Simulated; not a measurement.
SiSF2 at 3 levels of theory: results, times and hardware

SiSF2 (SMILES F[Si]#SF) has 4 atoms, and is taken here as neutral and with spin multiplicity 1. A run at the CCSD(T)/def2-TZVPP level (146 basis functions) took 77 s, on 1 thread of an AMD EPYC (Zen 3).

Neighbour distances: Si–S 2.20 Å, S–F 1.66 Å, Si–F 1.62 Å. Single points, computed with an electronic-structure code. Each one ran with 1 thread of an AMD EPYC (Zen 3).

Method     Basis                    Energy (hartree)  HOMO–LUMO gap (eV)  Wall time  Notes
r²SCAN-D4  def2-SVP (64 functions)  −886.86142        3.56                2.3 s      no search from other starts
HF         STO-3G (28 functions)    −874.82098        –                   0.41 s

No cost ratio is given, since the runs differ in settings.

Another geometry was used too. Neighbour distances: Si–S 2.18 Å, S–F 1.66 Å, Si–F 1.64 Å. Single point, computed with an electronic-structure code. Settings: def2-TZVPP (146 functions). CCSD(T) (12 frozen orbitals) took 77 s on 1 thread of an AMD EPYC (Zen 3). Result: energy −886.28819 hartree, correlation energy −0.81813 hartree.

The CCSD(T)/def2-TZVPP run was launched with:
    dft run input.yaml --threads 1 --pin off --max-ram 2610MiB --events-out events.jsonl --progress --plain --runs-dir runs

Times are wall-clock times, each measured once on a shared host, where other jobs can slow it. The program was a development build of December 2026, and later builds may differ in speed. Unless noted, its times include a search for a lower state from other starts. Results belong to these settings; their convergence is not shown here.
